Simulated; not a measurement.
BNH6: results and run times by method

BNH6 has 8 atoms, and is taken here as neutral and with spin multiplicity 1. A geometry optimisation at the B3LYP/def2-SVP level (58 basis functions) took 20 s, on 1 thread of an Arm Neoverse V2. Every run below took under a minute.

Neighbour distances at the start: B–N 1.47 Å, N–H 1.01 to 1.02 Å, B–H 1.20 to 1.21 Å, H–H 0.72 Å. No bond of normal length joins BNH4 and H2, which come within 2.14 Å. Geometry optimisation, computed with an electronic-structure code. Settings: def2-SVP (58 functions). B3LYP took 20 s on 1 thread of an Arm Neoverse V2. Result: energy −83.15819 hartree, dipole 2.10 D.

Neighbour distances at the start: B–N 1.47 Å, N–H 1.01 Å, B–H 1.21 Å, H–H 0.72 Å. No bond of normal length joins BNH4 and H2, which come within 2.08 Å. Geometry optimisation, run with an electronic-structure code. Settings: def2-SVP (58 functions). r²SCAN took 51 s on 1 thread of an Arm Neoverse V1. Result: energy −83.08690 hartree, dipole 2.12 D.

The B3LYP run was launched with:
    dft run input.yaml --threads 1 --pin off --max-ram 2048MiB --backend cpu --events-out ev --progress --plain --runs-dir out

Each time is the wall time of a single run on a host shared with other jobs, which makes it rough. The times of the program are those of a development build of December 2026. Unless noted, its times include a search for a lower state from other starts. The results hold for the settings shown, and need not be converged.
